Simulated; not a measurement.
# Timings for Hg3Se4: PBE, RPA@PBE and more

Hg3Se4 has 7 atoms, and is taken here as neutral and with spin multiplicity 1. A run at the RPA@PBE/def2-TZVP level (321 basis functions) needed 26 s, on 4 threads of an Arm Neoverse V2, building on an earlier run. Every run below took under a minute.

Neighbour distances: Hg–Se 2.51 to 2.52 Å, Se–Se 2.38 Å. Single points, computed with an electronic-structure code. Settings: def2-TZVP (321 functions); no search from other starts; core potential; started from an earlier run. Each run used 4 threads of an Arm Neoverse V2.

| Method | Energy (hartree) | Correlation energy (hartree) | HOMO–LUMO gap (eV) | Dipole (D) | Wall time | Notes |
| --- | --- | --- | --- | --- | --- | --- |
| BLYP-D4 | −10067.01323 | – | 2.28 | – | 9.0 s |  |
| PBE-D4 | −10065.59375 | – | 2.36 | – | 8.0 s |  |
| r²SCAN-D4 | −10067.06720 | – | 2.67 | 0.14 | 19 s | also forces |
| HF | −10057.13183 | – | 8.93 | – | 13 s |  |
| PBE0-D4 | −10065.77098 | – | 4.03 | – | 27 s |  |
| MP2 | −10059.55148 | −2.41965 | – | – | 25 s | 36 frozen orbitals |
| RPA@PBE | −10060.23676 | −3.25926 | – | – | 26 s | 36 frozen orbitals |

No ratio to PBE-D4 is drawn for the higher levels, because of different settings or a start from an earlier run.

The RPA@PBE run was launched with `dft run in.yaml --threads 4 --pin off --events-out ev --progress --plain --max-ram 4787MiB`.

Times are wall-clock times, each measured once on a host shared with other jobs, which makes it rough. The times of the program are those of a development build of December 2026. The results hold for the settings shown, and need not be converged.
